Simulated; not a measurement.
How long does r²SCAN take for C5H11AlO?

C5H11AlO (SMILES C=C[CH2][Al]([CH3])[O]C) has 18 atoms, and is taken here as neutral and with spin multiplicity 1. A run at the r²SCAN-D4/def2-SVP level (157 basis functions) finished in 6.6 s, on 2 threads of an Intel Xeon at 2.5 GHz (Skylake/Cascade Lake).

Neighbour distances include: Al–O 1.65 Å, Al–C 2.00 to 2.03 Å, C–O 1.40 Å, C–C 1.33 to 1.48 Å. Single points, run with an electronic-structure code. Each one ran with 2 threads of an Intel Xeon at 2.5 GHz (Skylake/Cascade Lake).

Method     Basis                     Energy (hartree)  HOMO–LUMO gap (eV)  Wall time  Notes
r²SCAN-D4  def2-SVP (157 functions)  −514.36054        4.78                6.6 s      no search from other starts
HF         STO-3G (50 functions)     −506.30268        –                   0.98 s

No cost ratio is given, since the runs differ in settings.

The r²SCAN-D4/def2-SVP run was launched with:
    dft run input.yaml --threads 2 --pin off --max-ram 5220MiB --events-out events.jsonl --progress --plain --runs-dir runs

Times are wall-clock times, each measured once on a host shared with other jobs, which makes it rough. The program was a development build of December 2026, and later builds may differ in speed. Unless noted, its times include a search for a lower state from other starts. Results belong to these settings; their convergence is not shown here.
